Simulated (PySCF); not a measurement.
# CClCsF3: results and run times by method

CClCsF3 has 6 atoms, and is taken here with a charge of +1 and with spin multiplicity 1. A run at the PBE0-D3(BJ)/def2-TZVP level (190 basis functions) took 8.8 s in PySCF, on 1 thread of an Intel Xeon Platinum 8259CL (Cascade Lake). Every run below took under a minute.

Neighbour distances: Cs–Cl 3.69 Å, Cs–F 3.20 Å, C–Cl 1.78 Å, C–F 1.30 to 1.34 Å. Single points, run with PySCF 2.14.0 (with in-house routines). Settings: def2-TZVP (190 functions); density fitting; core potential. Hardware for each run: 1 thread of an Intel Xeon Platinum 8259CL (Cascade Lake).

| Method | Energy (hartree) | HOMO–LUMO gap (eV) | Wall time |
| --- | --- | --- | --- |
| r²SCAN-D3(BJ) | −817.85058 | 7.81 | 26 s |
| HF | −815.57526 | 14.31 | 3.2 s |
| PBE0-D3(BJ) | −817.53329 | 9.07 | 8.8 s |

With matching settings and hardware, PBE0-D3(BJ) took about 2.8 times as long as HF.

Times are wall-clock times, each measured once on a host shared with other jobs, which makes it rough. The results hold for the settings shown, and need not be converged.
